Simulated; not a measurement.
Timings for C2H4GaNO2: revPBE and B2PLYP

C2H4GaNO2 has 10 atoms, and is taken here with a charge of +1 and with spin multiplicity 2. A run at the B2PLYP/def2-SVPD level (176 basis functions) needed 77 s, on 4 threads of an Arm Neoverse V1. Every run below took under five minutes.

Neighbour distances include: Ga–O 1.78 Å, Ga–C 1.98 Å, C–O 1.38 to 1.46 Å, C–N 1.29 to 1.45 Å. Single point with forces, computed with an electronic-structure code. Settings: 6-31G (80 functions); unrestricted. revPBE took 7.5 s on 4 threads of an Arm Neoverse V1. Result: energy −2207.60867 hartree.

Another geometry was used too. Neighbour distances include: Ga–O 1.72 Å, Ga–C 1.88 Å, C–O 1.45 to 1.57 Å, C–N 1.39 to 1.41 Å. The geometry need not be a minimum. Single point with forces, computed with an electronic-structure code. Settings: def2-SVPD (176 functions); unrestricted. B2PLYP (14 frozen orbitals) took 77 s on 4 threads of an Arm Neoverse V1. Result: energy −2207.15434 hartree.

The B2PLYP/def2-SVPD run was launched with:
    dft run in.yaml --threads 4 --pin off --events-out ev --progress --plain --max-ram 10444MiB

Times are wall-clock times, each measured once on a host shared with other jobs, which makes it rough. The program was a development build of December 2026, and later builds may differ in speed. Unless noted, its times include a search for a lower state from other starts. The results hold for the settings shown, and need not be converged.
